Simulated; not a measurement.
# How long does r²SCAN take for AlSiNH2ClF?

AlSiNH2ClF (SMILES [F][AlH-]1[NH+]=[Si]1Cl) has 7 atoms, and is taken here as neutral and with spin multiplicity 1. A run at the r²SCAN-D4/def2-SVP level (92 basis functions) took 4.2 s, on 1 thread of an Intel Xeon at 2.5 GHz (Skylake/Cascade Lake). Every run below took under ten seconds.

Neighbour distances include: Si–Cl 2.05 Å, Al–Si 2.46 Å, Al–F 1.65 Å, Si–N 1.71 Å. Single points, computed with an electronic-structure code. Each one ran with 1 thread of an Intel Xeon at 2.5 GHz (Skylake/Cascade Lake).

| Method | Basis | Energy (hartree) | Wall time | Notes |
| --- | --- | --- | --- | --- |
| r²SCAN-D4 | def2-SVP (92 functions) | −1147.47319 | 4.2 s | no search from other starts |
| HF | STO-3G (39 functions) | −1132.23959 | 0.61 s |  |

No ratio is drawn from the two times, since the runs differ in settings.

The r²SCAN-D4/def2-SVP run was launched with `dft run input.yaml --threads 1 --pin off --max-ram 2610MiB --events-out events.jsonl --progress --plain --runs-dir runs`.

Each time is the wall time of a single run on a host shared with other jobs, which makes it rough. The times of the program are those of a development build of December 2026. Unless noted, its times include a search for a lower state from other starts. The results hold for the settings shown, and need not be converged.
